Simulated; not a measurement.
# BaPbS2O8 at 2 levels of theory: results, times and hardware

The system is a periodic cell of composition BaPbS2O8. A run at the r²SCAN level (24 atoms, 4×3×3 k mesh) finished in 2.6 min, on 1 thread of an Arm Neoverse V2.

Cell: 24 atoms, space group Pmc2_1, edges of 5.510, 7.157 and 8.780 Å, angles of 90°, 14.43 Å³ per atom. Single points with forces, stress, populations and field gradients, run with an electronic-structure code. Settings: a 4×3×3 k mesh; no spin polarisation. Each run used 1 thread of an Arm Neoverse V2.
- PBE (plane waves to 420 eV with PAW): 72 s; gap 4.21 eV, pressure 0.6 GPa, largest force 0.236 eV/Å
- r²SCAN (plane waves to 500 eV with PAW; also fields on a grid): 2.6 min; gap 4.73 eV, pressure −4.0 GPa, largest force 0.615 eV/Å

No ratio is drawn from the two times, since the runs differ in settings.

The r²SCAN run was launched with `dft run input.yaml --threads 1 --pin off --max-ram 2560MiB --backend cpu --events-out ev --progress --plain --runs-dir out`.

Each time is the wall time of a single run on a host shared with other jobs, which makes it rough. The program was a development build of December 2026, and later builds may differ in speed. Gaps are read on the k mesh, which can miss the band edges. The results hold for the settings shown, and need not be converged.
